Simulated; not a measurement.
# C5H2ClF3O: results and run times by method

C5H2ClF3O (SMILES FC(F)(F)c1ccc(Cl)o1) has 12 atoms, and is taken here as neutral and with spin multiplicity 1. A run at the CCSD(T)/def2-SVP level (154 basis functions) took 3.0 min, on 2 threads of an Intel Xeon at 2.5 GHz (Skylake/Cascade Lake).

Neighbour distances include: C–Cl 1.71 Å, C–F 1.34 Å, C–O 1.35 to 1.36 Å, C–C 1.37 to 1.49 Å. Single points, run with an electronic-structure code. Each one ran with 2 threads of an Intel Xeon at 2.5 GHz (Skylake/Cascade Lake).
- MP2 (def2-TZVPP, 349 functions; 14 frozen orbitals): 55 s; energy −1025.33679 hartree, correlation energy −1.93699 hartree
- CCSD(T) (def2-SVP, 154 functions; 14 frozen orbitals): 3.0 min; energy −1024.15289 hartree, correlation energy −1.59000 hartree

No cost ratio is given, since the runs differ in settings.

Another geometry was used too. Neighbour distances include: C–Cl 1.69 Å, C–F 1.34 Å, C–O 1.34 to 1.35 Å, C–C 1.36 to 1.49 Å. Single point, computed with an electronic-structure code. Settings: def2-SVP (154 functions); no search from other starts. r²SCAN-D4 took 5.7 s on 2 threads of an Intel Xeon at 2.5 GHz (Skylake/Cascade Lake). Result: energy −1025.80353 hartree, HOMO–LUMO gap 4.74 eV.

The CCSD(T)/def2-SVP run was launched with `dft run input.yaml --threads 2 --pin off --max-ram 5220MiB --events-out events.jsonl --progress --plain --runs-dir runs`.

Times are wall-clock times, each measured once on a host shared with other jobs, which makes it rough. The program was a development build of December 2026, and later builds may differ in speed. Unless noted, its times include a search for a lower state from other starts. Results belong to these settings; their convergence is not shown here.
